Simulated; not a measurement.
# What PBE and r²SCAN cost for AuAgO2

The system is a crystal of composition AuAgO2. A relaxation of cell and atoms at the r²SCAN level (8 atoms, 6×6×6 k mesh) finished in 2.5 min, on 1 thread of a virtual AMD Turin (Zen 5).

Starting cell: 8 atoms, space group I4_122, edges of 6.405 Å, angles of 136°, 136° and 64°, 15.63 Å³ per atom. Relaxations of cell and atoms, computed with an electronic-structure code. Settings: no spin polarisation.

| Method | Basis | k mesh | Relaxed volume (Å³/atom) | Gap (eV) | Wall time | Hardware |
| --- | --- | --- | --- | --- | --- | --- |
| PBE | PAW, 420 eV | 12×12×12 | 15.43 | none | 13 min | 1 thread, Arm Neoverse V2 |
| r²SCAN | PAW, 500 eV | 6×6×6 | 14.90 | none | 2.5 min | 1 thread, virtual AMD Turin (Zen 5) |

No cost ratio is given, since the runs differ in hardware and settings.

The r²SCAN run was launched with `dft run input.yaml --threads 1 --pin off --max-ram 3072MiB --backend cpu --events-out ev --progress --plain --runs-dir out`.

Each time is the wall time of a single run on a shared host, where other jobs can slow it. The program was a development build of December 2026, and later builds may differ in speed. The results hold for the settings shown, and need not be converged.
